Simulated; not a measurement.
# Si21H30 at 6 levels of theory: results, times and hardware

Si21H30 has 51 atoms, and is taken here as neutral and with spin multiplicity 3, which need not be its ground state. A run at the PBE0-D4/def2-SVP level (528 basis functions) finished in 4.7 s, on one NVIDIA H100 GPU and 2 threads of an AMD EPYC 7R13 (Zen 3), building on an earlier run.

Neighbour distances: Si–Si 2.34 to 2.39 Å, Si–H 1.50 to 1.51 Å. Single points, computed with an electronic-structure code. Settings: def2-SVP (528 functions); unrestricted; no search from other starts; density fitting; started from an earlier run. Each one ran with one NVIDIA H100 GPU and 2 threads of an AMD EPYC 7R13 (Zen 3).

| Method | Energy (hartree) | Wall time |
| --- | --- | --- |
| PBE-D4 | −6092.53703 | 5.5 s |
| r²SCAN-D4 | −6095.10645 | 8.5 s |
| HF | −6083.14140 | 4.5 s |
| PBE0-D4 | −6093.16322 | 4.7 s |
| r²SCAN0-D4 | −6095.04058 | 13 s |
| ωB97X-V | −6094.63648 | 17 s |

No ratio to PBE-D4 is drawn for the higher levels, because of a start from an earlier run.

The PBE0-D4 run was launched with `dft run in.yaml --threads 2 --pin off --events-out ev --progress --plain --max-ram 20480MiB --backend cuda --devices 0, --max-vram 18GiB`.

Times are wall-clock times, each measured once on a shared host, where other jobs can slow it. Other jobs may have used the GPU too. The program was a development build of December 2026, and later builds may differ in speed. The results hold for the settings shown, and need not be converged.
